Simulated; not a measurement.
How long does PBE0 take for MgAlSiH5?

MgAlSiH5 has 8 atoms, and is taken here as neutral and with spin multiplicity 1. A geometry optimisation at the PBE0-D4/def2-TZVP level (136 basis functions) needed 2.0 min, on 2 threads of an Arm Neoverse V1. Every run below took under five minutes.

Neighbour distances at the start include: Mg–Si 2.55 Å, Mg–Al 2.81 Å, Si–H 1.53 Å, Al–H 1.59 to 1.67 Å. Geometry optimisation, computed with an electronic-structure code. Settings: def2-TZVP (136 functions). PBE0-D4 took 2.0 min on 2 threads of an Arm Neoverse V1. Result: energy −734.61000 hartree, dipole 4.30 D.

Neighbour distances at the start include: Mg–Si 2.59 Å, Mg–Al 2.74 Å, Si–H 1.50 Å, Al–H 1.52 to 1.60 Å. Geometry optimisation, computed with an electronic-structure code. Settings: def2-SVP (79 functions). PBE-D4 took 29 s on 2 threads of an Arm Neoverse V1. Result: energy −734.25212 hartree, dipole 2.11 D.

The PBE0-D4/def2-TZVP run was launched with:
    dft run in.yaml --threads 2 --pin off --events-out ev --progress --plain --max-ram 4352MiB

Each time is the wall time of a single run on a shared host, where other jobs can slow it. The times of the program are those of a development build of December 2026. Unless noted, its times include a search for a lower state from other starts. The results hold for the settings shown, and need not be converged.
